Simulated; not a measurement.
# Rb2AgI3 at 2 levels of theory: results, times and hardware

The system is a periodic cell of composition Rb2AgI3. A relaxation of cell and atoms at the r²SCAN level (24 atoms, 4×6×2 k mesh) needed 4.5 min, on 6 threads of an Intel Xeon 6975P-C (Granite Rapids).

Starting cell: 24 atoms, space group Pnma, edges of 10.258, 4.886 and 20.063 Å, angles of 90°, 41.90 Å³ per atom. Relaxation of cell and atoms, run with an electronic-structure code. Settings: plane waves to 500 eV with PAW (an earlier set); a 4×6×2 k mesh; no spin polarisation. r²SCAN took 4.5 min on 6 threads of an Intel Xeon 6975P-C (Granite Rapids). Result: relaxed volume 42.71 Å³/atom, gap 3.14 eV.

Starting cell: 24 atoms, space group Pnma, edges of 10.372, 4.933 and 20.101 Å, angles of 90°, 42.85 Å³ per atom. Relaxation of cell and atoms, run with an electronic-structure code. Settings: plane waves to 420 eV with PAW; a 2×4×1 k mesh; no spin polarisation. PBE took 2.8 min on 4 threads of an Arm Neoverse V1. Result: relaxed volume 44.48 Å³/atom, gap 2.57 eV.

The r²SCAN run was launched with `dft run input.yaml --threads 6 --pin off --max-ram 14336MiB --backend cpu --events-out ev --progress --plain --runs-dir out`.

Times are wall-clock times, each measured once on a host shared with other jobs, which makes it rough. The times of the program are those of a development build of December 2026. Gaps are read on the k mesh, which can miss the band edges. The results hold for the settings shown, and need not be converged.
